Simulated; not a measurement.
# What HF and r²SCAN cost for C3H3GaLi

C3H3GaLi has 8 atoms, and is taken here with a charge of −1 and with spin multiplicity 1. A run at the r²SCAN-D4/def2-SVPD level (134 basis functions) finished in 3.6 s, on 2 threads of an Arm Neoverse V1. Every run below took under ten seconds.

Neighbour distances include: Ga–C 2.13 Å, C–C 1.38 to 1.49 Å, Li–C 1.99 to 2.30 Å, C–H 1.07 Å. No bond of normal length joins C3H2GaLi and H, which come within 2.14 Å. Single points, computed with an electronic-structure code. Each run used 2 threads of an Arm Neoverse V1.

| Method | Basis | Energy (hartree) | Wall time | Notes |
| --- | --- | --- | --- | --- |
| r²SCAN-D4 | def2-SVPD (134 functions) | −2047.88452 | 3.6 s | no search from other starts |
| HF | STO-3G (41 functions) | −2021.76109 | 0.85 s |  |

No ratio is drawn from the two times, since the runs differ in settings.

The r²SCAN-D4/def2-SVPD run was launched with `dft run input.yaml --threads 2 --pin off --max-ram 4350MiB --events-out events.jsonl --progress --plain --runs-dir runs`.

Each time is the wall time of a single run on a host shared with other jobs, which makes it rough. The program was a development build of December 2026, and later builds may differ in speed. Unless noted, its times include a search for a lower state from other starts. Results belong to these settings; their convergence is not shown here.
